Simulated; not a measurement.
# How long does CCSD(T) take for S3?

S3 has 3 atoms, and is taken here as neutral and with spin multiplicity 3, which need not be its ground state. A run at the CCSD(T)/def2-TZVPP level (126 basis functions) finished in 7.0 s, on 4 threads of an Arm Neoverse V1, building on an earlier run. Every run below took under ten seconds.

Neighbour distances: S–S 1.96 Å. Single points, computed with an electronic-structure code. Settings: unrestricted; no search from other starts. Each one ran with 4 threads of an Arm Neoverse V1.

| Method | Basis | Energy (hartree) | Correlation energy (hartree) | Wall time | Notes |
| --- | --- | --- | --- | --- | --- |
| BLYP-D4 | def2-TZVP (111 functions) | −1194.58864 | – | 1.1 s | started from an earlier run |
| PBE-D4 | def2-TZVP (111 functions) | −1194.07452 | – | 1.1 s | started from an earlier run |
| B97M-V | def2-TZVP (111 functions) | −1194.25472 | – | 4.3 s | started from an earlier run |
| r²SCAN-D4 | def2-TZVP (111 functions) | −1194.49143 | – | 2.8 s | started from an earlier run |
| HF | 6-31G (39 functions) | −1192.36421 | – | 0.55 s |  |
| BHLYP-D4 | def2-TZVP (111 functions) | −1194.55081 | – | 9.0 s | started from an earlier run |
| CAM-B3LYP-D4 | def2-TZVP (111 functions) | −1194.58585 | – | 9.0 s | started from an earlier run |
| HSE06-D4 | def2-TZVP (111 functions) | −1194.12949 | – | 3.7 s | started from an earlier run |
| MP2 | def2-TZVP (111 functions) | −1193.03961 | −0.45509 | 1.6 s | 15 frozen orbitals; started from an earlier run |
| RPA@PBE | def2-TZVP (111 functions) | −1193.35266 | −0.84217 | 1.5 s | 15 frozen orbitals; started from an earlier run |
| CCSD(T) | def2-TZVPP (126 functions) | −1193.12326 | −0.53847 | 7.0 s | 15 frozen orbitals; started from an earlier run |

No ratio to PBE-D4/def2-TZVP is drawn for the higher levels, because of different settings or a start from an earlier run.

The CCSD(T)/def2-TZVPP run was launched with `dft run in.yaml --threads 4 --pin off --events-out ev --progress --plain --max-ram 3916MiB`.

Times are wall-clock times, each measured once on a host shared with other jobs, which makes it rough. The times of the program are those of a development build of December 2026. Results belong to these settings; their convergence is not shown here.
